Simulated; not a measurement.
# Timings for AgSnNH4Cl: r²SCAN, CCSD(T) and more

AgSnNH4Cl (SMILES [NH3+][SnH]([Cl])[Ag]) has 8 atoms, and is taken here with a charge of +1 and with spin multiplicity 1. A run at the CCSD(T)/def2-SVP level (109 basis functions) took 20 s, on 2 threads of an Arm Neoverse V2. Every run below took under a minute.

Neighbour distances include: Ag–Sn 2.63 Å, Sn–Cl 2.35 Å, Sn–N 2.30 Å, Sn–H 1.71 Å. Single points, computed with an electronic-structure code. Settings: core potential. Hardware for each run: 2 threads of an Arm Neoverse V2.
- PBE0 (def2-TZVPD, 215 functions; also forces): 8.1 s; energy −878.33361 hartree, HOMO–LUMO gap 4.85 eV
- MP2 (def2-TZVPP, 235 functions; 10 frozen orbitals): 5.4 s; energy −877.06630 hartree, correlation energy −1.38872 hartree
- CCSD(T) (def2-SVP, 109 functions; 10 frozen orbitals): 20 s; energy −876.19628 hartree, correlation energy −0.78659 hartree

No ratio to PBE0/def2-TZVPD is drawn for MP2/def2-TZVPP or CCSD(T)/def2-SVP, since the runs differ in settings.

Another geometry was used too. Neighbour distances include: Ag–Sn 2.78 Å, Sn–Cl 2.28 Å, Sn–N 2.44 Å, Sn–H 1.75 Å. Single point, computed with an electronic-structure code. Settings: def2-SVP (109 functions); no search from other starts; core potential. r²SCAN-D4 took 2.1 s on 2 threads of an Arm Neoverse V2. Result: energy −878.33820 hartree.

The CCSD(T)/def2-SVP run was launched with `dft run input.yaml --threads 2 --pin off --max-ram 4350MiB --events-out events.jsonl --progress --plain --runs-dir runs`.

Times are wall-clock times, each measured once on a shared host, where other jobs can slow it. The program was a development build of December 2026, and later builds may differ in speed. Unless noted, its times include a search for a lower state from other starts. The results hold for the settings shown, and need not be converged.
